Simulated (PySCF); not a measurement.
# How long does CAM-B3LYP take for TlBr?

TlBr has 2 atoms, and is taken here with a charge of +2 and with spin multiplicity 1. A run at the CAM-B3LYP level (58 basis functions) needed 1.6 s in PySCF, on 2 threads of an Arm Neoverse V1, building on an earlier run. Every run below took under a minute.

Neighbour distances: Tl–Br 2.67 Å. Single points with forces, run with PySCF 2.14.0. Settings: Tl def2-SVP with ECP60, Br def2-SVP (58 functions); density fitting; started from an earlier run. Each run used 2 threads of an Arm Neoverse V1.

| Method | Energy (hartree) | HOMO–LUMO gap (eV) | Wall time |
| --- | --- | --- | --- |
| BLYP | −2745.39519 | – | 11 s |
| PBE | −2745.02254 | – | 11 s |
| CAM-B3LYP | −2745.54664 | 4.03 | 1.6 s |

No ratio to PBE is drawn for CAM-B3LYP, because of a start from an earlier run.

The CAM-B3LYP run was launched with `OMP_NUM_THREADS=2 python run.py`.

Times are wall-clock times, each measured once on a host shared with other jobs, which makes it rough. Results belong to these settings; their convergence is not shown here.
